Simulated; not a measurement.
# Pb3Te2: results and run times by method

Pb3Te2 has 5 atoms, and is taken here with a charge of +1 and with spin multiplicity 2. A run at the CCSD(T)/def2-SVP level (130 basis functions) took 7.4 min, on 4 threads of an AMD EPYC, building on an earlier run. Every run below took under ten minutes.

Neighbour distances: Pb–Pb 3.28 Å, Pb–Te 2.92 to 3.04 Å. Single points, computed with an electronic-structure code. Settings: unrestricted; no search from other starts; core potential; started from an earlier run. Each one ran with 4 threads of an AMD EPYC.

| Method | Basis | Energy (hartree) | Correlation energy (hartree) | Wall time | Notes |
| --- | --- | --- | --- | --- | --- |
| LDA | def2-TZVP (250 functions) | −1113.17647 | – | 15 s |  |
| PBE-D4 | def2-TZVP (250 functions) | −1114.80814 | – | 32 s | also forces |
| r²SCAN-D4 | def2-TZVP (250 functions) | −1115.18416 | – | 49 s |  |
| HSE06-D4 | def2-TZVP (250 functions) | −1114.73328 | – | 58 s |  |
| PBE0-D4 | def2-TZVP (250 functions) | −1114.73673 | – | 65 s |  |
| r²SCAN0-D4 | def2-TZVP (250 functions) | −1114.94737 | – | 1.8 min |  |
| MP2 | def2-TZVP (250 functions) | −1111.64019 | −2.10972 | 90 s | 20 frozen orbitals |
| CCSD(T) | def2-SVP (130 functions) | −1110.04541 | −0.55039 | 7.4 min | 20 frozen orbitals |

No ratio to PBE-D4/def2-TZVP is drawn for the higher levels, since the runs differ in settings.

The CCSD(T)/def2-SVP run was launched with `dft run in.yaml --threads 4 --pin off --events-out ev --progress --plain --max-ram 4787MiB`.

Each time is the wall time of a single run on a host shared with other jobs, which makes it rough. The times of the program are those of a development build of December 2026. The results hold for the settings shown, and need not be converged.
